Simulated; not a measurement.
# How long does HSE06 take for Ti24O47F?

The system is a supercell of composition Ti24O47F with a charge of +1 per cell. A run at the HSE06 level (72 atoms, 1×1×1 shifted k mesh) needed 16 s, on one NVIDIA GB200 GPU and 8 threads of an Arm Neoverse V2.

Cell: 72 atoms, edges of 9.183, 9.183 and 8.817 Å, angles of 90°, 10.33 Å³ per atom. Single point with forces, populations and analysis of states, run with an electronic-structure code. Settings: plane waves to 420 eV with PAW; a 1×1×1 shifted k mesh; no spin polarisation; symmetry off. HSE06 took 16 s on one NVIDIA GB200 GPU and 8 threads of an Arm Neoverse V2. Result: gap 3.77 eV, largest force 0.302 eV/Å.

Starting cell: 72 atoms, edges of 9.183, 9.183 and 8.817 Å, angles of 90°, 10.33 Å³ per atom. Its atoms' positions may differ from those above. Relaxation of the atoms, run with an electronic-structure code. Further output: populations. Settings: plane waves to 420 eV with PAW; a 1×1×1 shifted k mesh; no spin polarisation; symmetry off. PBEsol took 7.4 s on one NVIDIA GB200 GPU and 8 threads of an Arm Neoverse V2. Result: gap 2.21 eV.

The HSE06 run was launched with `dft run in.yaml --threads 8 --pin off --max-ram 118750MiB --runs-dir r --events-out ev --progress --plain --backend cuda --devices 0, --max-vram 170GiB`.

Times are wall-clock times, each measured once on a host shared with other jobs, which makes it rough. Other jobs may have used the GPU too. The program was a development build of December 2026, and later builds may differ in speed. Gaps lie between the cell's highest filled and lowest empty level on the k mesh. The 1×1×1 mesh is coarse, and a denser one would cost more. The results hold for the settings shown, and need not be converged.
